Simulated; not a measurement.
# How long does HSE06 take for CaSi47C48?

The system is a supercell of composition CaSi47C48 with a charge of −2 per cell. A run at the HSE06 level (96 atoms, 1×1×1 shifted k mesh) needed 53 s, on 8 threads of an AMD EPYC 9R45 (Zen 5), building on an earlier run.

Cell: 96 atoms, edges of 10.718, 10.718 and 10.129 Å, angles of 90°, 90° and 120°, 10.50 Å³ per atom. Single points with forces, run with an electronic-structure code. Settings: no spin polarisation. Each one ran with 8 threads of an AMD EPYC 9R45 (Zen 5).
- PBE (plane waves to 420 eV with PAW (an earlier set); 2×2×2 shifted mesh; started from an earlier run; also populations and analysis of states): 15 s; gap 1.89 eV, largest force 0.063 eV/Å
- r²SCAN (plane waves to 500 eV with PAW (an earlier set); 1×1×1 shifted mesh): 6.4 s; gap 2.48 eV, largest force 0.128 eV/Å
- HSE06 (plane waves to 420 eV with PAW (an earlier set); 1×1×1 shifted mesh; started from an earlier run; also populations and analysis of states): 53 s; gap 3.09 eV, largest force 0.113 eV/Å

No ratio to PBE is drawn for r²SCAN or HSE06, since the runs differ in settings.

The HSE06 run was launched with `dft run input.yaml --threads 8 --pin off --max-ram 19783MiB --backend cpu --events-out ev --progress --plain --runs-dir out`.

Each time is the wall time of a single run on a shared host, where other jobs can slow it. The times of the program are those of a development build of December 2026. Gaps lie between the cell's highest filled and lowest empty level on the k mesh. The results hold for the settings shown, and need not be converged.
